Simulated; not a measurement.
# The cost of calculations on C2HAlCl2

C2HAlCl2 has 6 atoms, and is taken here with a charge of +1 and with spin multiplicity 2. A run at the CCSD(T)/def2-TZVPP level (202 basis functions) took 2.3 min, on 4 threads of an Arm Neoverse V2. Every run below took under five minutes.

Neighbour distances: Al–Cl 2.08 Å, Al–C 1.88 Å, C–C 1.21 Å, C–H 1.07 Å. Single points, run with an electronic-structure code. Settings: unrestricted. Each run used 4 threads of an Arm Neoverse V2.

| Method | Basis | Energy (hartree) | Correlation energy (hartree) | Wall time | Notes |
| --- | --- | --- | --- | --- | --- |
| PBE-D4 | def2-TZVPP (202 functions) | −1238.81098 | – | 12 s |  |
| r²SCAN-D4 | def2-TZVPP (202 functions) | −1239.28542 | – | 32 s |  |
| B3LYP-D4 | def2-TZVPP (202 functions) | −1239.47105 | – | 18 s |  |
| PBE0-D4 | def2-TZVPP (202 functions) | −1238.89493 | – | 13 s |  |
| ωB97M-V | def2-TZVPP (202 functions) | −1239.31362 | – | 32 s |  |
| B2PLYP | def2-TZVPP (202 functions) | −1238.95845 | – | 15 s | 17 frozen orbitals |
| MP2 | def2-QZVPP (354 functions) | −1237.81887 | −0.73166 | 55 s | 17 frozen orbitals |
| CCSD(T) | def2-TZVPP (202 functions) | −1237.80975 | −0.75796 | 2.3 min | 17 frozen orbitals |

No ratio to PBE-D4/def2-TZVPP is drawn for the higher levels, because of different settings or searches for a lower state.

The CCSD(T)/def2-TZVPP run was launched with `dft run in.yaml --threads 4 --pin off --events-out ev --progress --plain --max-ram 10444MiB`.

Times are wall-clock times, each measured once on a host shared with other jobs, which makes it rough. The times of the program are those of a development build of December 2026. Unless noted, its times include a search for a lower state from other starts. Results belong to these settings; their convergence is not shown here.
